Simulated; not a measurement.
# The cost of calculations on CH6N2Si

CH6N2Si has 10 atoms, and is taken here with a charge of +1 and with spin multiplicity 2. A run at the B2GP-PLYP/def2-mTZVPP level (124 basis functions) took 3.7 s, on 2 threads of an Intel Xeon 6975P-C (Granite Rapids). Every run below took under ten seconds.

Neighbour distances include: Si–N 1.69 Å, Si–C 1.83 Å, C–N 1.51 Å, Si–H 1.48 Å. Single point, run with an electronic-structure code. Settings: def2-mTZVPP (124 functions); unrestricted. B2GP-PLYP (8 frozen orbitals) took 3.7 s on 2 threads of an Intel Xeon 6975P-C (Granite Rapids). Result: energy −440.09752 hartree.

Another geometry was used too. Neighbour distances include: Si–N 1.67 to 1.68 Å, Si–C 1.87 Å, C–N 1.53 Å, Si–H 1.50 Å. The geometry need not be a minimum. Single point with forces, run with an electronic-structure code. Settings: 6-31G* (72 functions); unrestricted. B3LYP-D3(BJ) took 2.3 s on 2 threads of an Intel Xeon 6975P-C (Granite Rapids). Result: energy −440.39354 hartree.

The B2GP-PLYP/def2-mTZVPP run was launched with `dft run in.yaml --threads 2 --pin off --events-out ev --progress --plain --max-ram 4352MiB`.

Times are wall-clock times, each measured once on a shared host, where other jobs can slow it. The times of the program are those of a development build of December 2026. Unless noted, its times include a search for a lower state from other starts. Results belong to these settings; their convergence is not shown here.
